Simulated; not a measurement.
# What PBE and CCSDT(Q) cost for SiP

SiP has 2 atoms, and is taken here as neutral and with spin multiplicity 6, which need not be its ground state. A run at the CCSDT(Q)/cc-pVTZ level (68 basis functions) took 60 s, on 1 thread of an Intel Xeon Platinum 8259CL (Cascade Lake). Every run below took under five minutes.

Neighbour distances: Si–P 2.34 Å. The geometry need not be a minimum. Single points, run with an electronic-structure code.

| Method | Basis | Energy (hartree) | Correlation energy (hartree) | Wall time | Hardware | Notes |
| --- | --- | --- | --- | --- | --- | --- |
| PBE | cc-pVTZ (68 functions) | −630.35227 | – | 1.2 s | 1 thread, Intel Xeon Platinum 8259CL (Cascade Lake) | unrestricted |
| r²SCAN | cc-pVTZ (68 functions) | −630.60740 | – | 3.0 s | 1 thread, Intel Xeon Platinum 8259CL (Cascade Lake) | unrestricted |
| HF | cc-pVTZ (68 functions) | −629.56309 | – | 0.84 s | 1 thread, Intel Xeon Platinum 8259CL (Cascade Lake) | unrestricted |
| HSE06 | cc-pVTZ (68 functions) | −630.39665 | – | 2.7 s | 1 thread, Intel Xeon Platinum 8259CL (Cascade Lake) | unrestricted |
| PBE0 | cc-pVTZ (68 functions) | −630.40969 | – | 2.1 s | 1 thread, Intel Xeon Platinum 8259CL (Cascade Lake) | unrestricted |
| ωB97M-V | cc-pVTZ (68 functions) | −630.60907 | – | 9.0 s | 1 thread, Intel Xeon Platinum 8259CL (Cascade Lake) | unrestricted |
| B2PLYP | cc-pVTZ (68 functions) | −630.41205 | – | 3.1 s | 1 thread, Intel Xeon Platinum 8259CL (Cascade Lake) | 10 frozen orbitals; unrestricted |
| MP2 | 6-31G (26 functions) | −629.52303 | −0.03987 | 0.60 s | 1 thread, Intel Xeon Platinum 8259CL (Cascade Lake) | 10 frozen orbitals; restricted open-shell |
| RPA@PBE | cc-pVTZ (68 functions) | −629.87110 | −0.32567 | 1.6 s | 1 thread, Intel Xeon Platinum 8259CL (Cascade Lake) | 10 frozen orbitals; unrestricted |
| CCSD(T) | cc-pVTZ (68 functions) | −629.75764 | −0.19454 | 3.4 s | 1 thread, Intel Xeon Platinum 8259CL (Cascade Lake) | 10 frozen orbitals; unrestricted |
| CCSD(T) | def2-QZVPP (140 functions) | −629.77476 | −0.20531 | 14 s | 1 × NVIDIA H100 + 2 threads, AMD EPYC 7R13 (Zen 3) | 10 frozen orbitals; unrestricted |
| CCSDT(Q) | cc-pVTZ (68 functions) | −629.75986 | −0.19676 | 60 s | 1 thread, Intel Xeon Platinum 8259CL (Cascade Lake) | 10 frozen orbitals; unrestricted |
| CCSDTQ | 6-31G (26 functions) | −629.53937 | −0.05205 | 23 s | 1 thread, Intel Xeon Platinum 8259CL (Cascade Lake) | 10 frozen orbitals; unrestricted |
| full CI | 6-31G (26 functions) | −629.53936 | – | 3.8 s | 1 × NVIDIA H100 + 1 thread, AMD EPYC 7R13 (Zen 3) | 10 frozen orbitals; restricted open-shell |

No ratio to PBE/cc-pVTZ is drawn for the higher levels, because of different hardware or settings or searches for a lower state. CCSDT(Q)/cc-pVTZ lies 2.22 millihartree below CCSD(T)/cc-pVTZ.

The CCSDT(Q)/cc-pVTZ run was launched with `dft run in.yaml --threads 1 --pin off --events-out ev --progress --plain --max-ram 2393MiB`.

Each time is the wall time of a single run on a host shared with other jobs, which makes it rough. Other jobs may have used the GPU too. The program was a development build of December 2026, and later builds may differ in speed. Unless noted, its times include a search for a lower state from other starts. The results hold for the settings shown, and need not be converged.
